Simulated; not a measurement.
# How long does PBE0 take for GeH2OF4?

GeH2OF4 has 8 atoms, and is taken here as neutral and with spin multiplicity 1. A geometry optimisation at the PBE0-D4/def2-SVP level (112 basis functions) took 50 s, on 4 threads of an AMD EPYC 7R43 (Zen 3). Every run below took under a minute.

Neighbour distances at the start: Ge–F 1.70 to 1.71 Å, Ge–O 1.76 Å, F–H 0.92 Å, O–H 0.97 Å. No bond of normal length joins GeHOF3 and HF, which come within 2.21 Å. Geometry optimisation, computed with an electronic-structure code. Settings: def2-SVP (112 functions). PBE0-D4 took 50 s on 4 threads of an AMD EPYC 7R43 (Zen 3). Result: energy −2551.58737 hartree, dipole 3.50 D.

Neighbour distances at the start: Ge–F 1.72 to 1.74 Å, Ge–O 1.77 Å, F–H 0.93 Å, O–H 0.98 Å. No bond of normal length joins GeHOF3 and HF, which come within 2.20 Å. Geometry optimisation, computed with an electronic-structure code. Settings: def2-SVP (112 functions). PBE took 9.6 s on 2 threads of an Intel Xeon 6975P-C (Granite Rapids). Result: energy −2551.53233 hartree, dipole 3.32 D.

The PBE0-D4 run was launched with `dft run input.yaml --threads 4 --pin off --max-ram 5120MiB --backend cpu --events-out ev --progress --plain --runs-dir out`.

Times are wall-clock times, each measured once on a shared host, where other jobs can slow it. The program was a development build of December 2026, and later builds may differ in speed. Unless noted, its times include a search for a lower state from other starts. The results hold for the settings shown, and need not be converged.
